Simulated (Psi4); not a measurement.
# C4H8: results and run times by method

C4H8 (SMILES C1CCC1) has 12 atoms, and is taken here as neutral and with spin multiplicity 3, which need not be its ground state. A run at the CCSD(T)/6-31G* level (72 basis functions) needed 1.8 min in Psi4, on 1 thread of an Intel Xeon 6975P-C (Granite Rapids). Every run below took under five minutes.

Neighbour distances: C–C 1.54 Å, C–H 1.09 Å. Single points, run with Psi4 1.11. Settings: 6-31G* (72 functions); unrestricted.

| Method | Energy (hartree) | Correlation energy (hartree) | Dipole (D) | Wall time | Hardware | Notes |
| --- | --- | --- | --- | --- | --- | --- |
| PBE | −156.64854 | – | 2.71 | 93 s | 1 thread, Intel Xeon Platinum 8488C (Sapphire Rapids) |  |
| r²SCAN | −156.76011 | – | 2.81 | 1.7 min | 1 thread, AMD EPYC 9R45 (Zen 5) | also forces |
| HF | −155.65371 | – | 0.00 | 5.7 s | 1 thread, Intel Xeon Platinum 8488C (Sapphire Rapids) | also forces |
| B3LYP | −156.86045 | – | 0.00 | 42 s | 1 thread, AMD EPYC 9R45 (Zen 5) |  |
| PBE0 | −156.65850 | – | 0.00 | 56 s | 1 thread, AMD EPYC 9R45 (Zen 5) |  |
| MP2 | −156.22703 | −0.57332 | – | 4.8 s | 1 thread, Intel Xeon Platinum 8488C (Sapphire Rapids) | 4 frozen orbitals |
| MP3 | −156.25572 | −0.60201 | – | 12 s | 1 thread, Intel Xeon Platinum 8259CL (Cascade Lake) | 4 frozen orbitals |
| CCSD | −156.26494 | −0.61123 | – | 2.6 min | 1 thread, Intel Xeon Platinum 8488C (Sapphire Rapids) | 4 frozen orbitals |
| CCSD(T) | −156.29545 | −0.64174 | – | 1.8 min | 1 thread, Intel Xeon 6975P-C (Granite Rapids) | 4 frozen orbitals |

At the same numerical settings on the same kind of machine, CCSD took about 33 times as long as MP2. No ratio to MP2 is drawn for MP3 or CCSD(T), since the runs differ in hardware. MP2 gives 89 % of the correlation energy of CCSD(T).

The CCSD(T) run was launched with `python run_ase.py`.

Each time is the wall time of a single run on a host shared with other jobs, which makes it rough. The results hold for the settings shown, and need not be converged.
